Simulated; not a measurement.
# How long does CCSD(T) take for P4?

P4 has 4 atoms, and is taken here with a charge of −1 and with spin multiplicity 2. A run at the CCSD(T)/def2-TZVPPD level (192 basis functions) needed 7.7 min, on 4 threads of an Arm Neoverse V1, building on an earlier run.

Neighbour distances: P–P 1.96 to 2.52 Å. Single points, run with an electronic-structure code. Settings: unrestricted; no search from other starts; started from an earlier run. Each run used 4 threads of an Arm Neoverse V1.
- LDA (def2-TZVPD, 172 functions): 1.2 s; energy −1360.47750 hartree
- PBE-D4 (def2-TZVPD, 172 functions; also forces): 2.5 s; energy −1364.88008 hartree
- r²SCAN-D4 (def2-TZVPD, 172 functions): 6.0 s; energy −1365.38515 hartree
- BHLYP-D4 (def2-TZVPD, 172 functions): 9.5 s; energy −1365.46847 hartree
- PBE0-D4 (def2-TZVPD, 172 functions): 4.1 s; energy −1364.97154 hartree
- CCSD(T) (def2-TZVPPD, 192 functions; 20 frozen orbitals): 7.7 min; energy −1363.64378 hartree, correlation energy −0.64802 hartree

No ratio to PBE-D4/def2-TZVPD is drawn for the higher levels, since the runs differ in settings. The highest filled level lies above zero in at least one run, where the extra charge is then held only by the finite basis. ⟨S²⟩ of the unrestricted determinant reaches 1.77, against 0.75 for a pure spin state. The T1 diagnostic reaches 0.079, so coupled cluster is less dependable here than usual.

The CCSD(T)/def2-TZVPPD run was launched with `dft run in.yaml --threads 4 --pin off --events-out ev --progress --plain --max-ram 3916MiB`.

Each time is the wall time of a single run on a host shared with other jobs, which makes it rough. The program was a development build of December 2026, and later builds may differ in speed. Results belong to these settings; their convergence is not shown here.
